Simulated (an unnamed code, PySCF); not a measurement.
# C2H9NSSi: results and run times by method

C2H9NSSi (SMILES CCN[SiH2]S) has 14 atoms, and is taken here as neutral and with spin multiplicity 1. A run at the CCSD(T)/def2-SVP level (123 basis functions) finished in 6.0 s in the unnamed code, on 2 threads of an Intel Xeon 6975P-C (Granite Rapids).

Neighbour distances include: Si–S 2.16 Å, Si–N 1.73 Å, C–N 1.46 Å, C–C 1.53 Å. Single points, computed with the unnamed code. Hardware for each run: 2 threads of an Intel Xeon 6975P-C (Granite Rapids).

| Method | Basis | Energy (hartree) | Correlation energy (hartree) | Wall time | Notes |
| --- | --- | --- | --- | --- | --- |
| MP2 | def2-TZVPP (303 functions) | −822.88839 | −0.86868 | 5.7 s | 13 frozen orbitals |
| CCSD(T) | def2-SVP (123 functions) | −822.40556 | −0.78120 | 6.0 s | 13 frozen orbitals |

No cost ratio is given, since the runs differ in settings.

Another geometry was used too. Neighbour distances include: Si–S 2.15 Å, Si–N 1.71 Å, C–N 1.44 Å, C–C 1.52 Å. NMR calculation with field gradients, computed with PySCF 2.14.0 (with in-house routines). Settings: pcSseg-1 (144 functions); density fitting; PBE0. Result: mean C shielding 155.5 ppm, mean H shielding 29.48 ppm, HOMO–LUMO gap 7.47 eV.

Another geometry was used too. Neighbour distances include: Si–S 2.15 Å, Si–N 1.71 Å, C–N 1.45 Å, C–C 1.53 Å. Single point, computed with the unnamed code. Settings: def2-SVP (123 functions); no search from other starts. r²SCAN-D4 took 1.2 s on 2 threads of an Intel Xeon 6975P-C (Granite Rapids). Result: energy −823.65601 hartree.

The CCSD(T)/def2-SVP run was launched with `dft run input.yaml --threads 2 --pin off --max-ram 4350MiB --events-out events.jsonl --progress --plain --runs-dir runs`.

Each time is the wall time of a single run on a host shared with other jobs, which makes it rough. The times of the unnamed code are those of a development build of December 2026. Unless noted, its times include a search for a lower state from other starts. The results hold for the settings shown, and need not be converged.
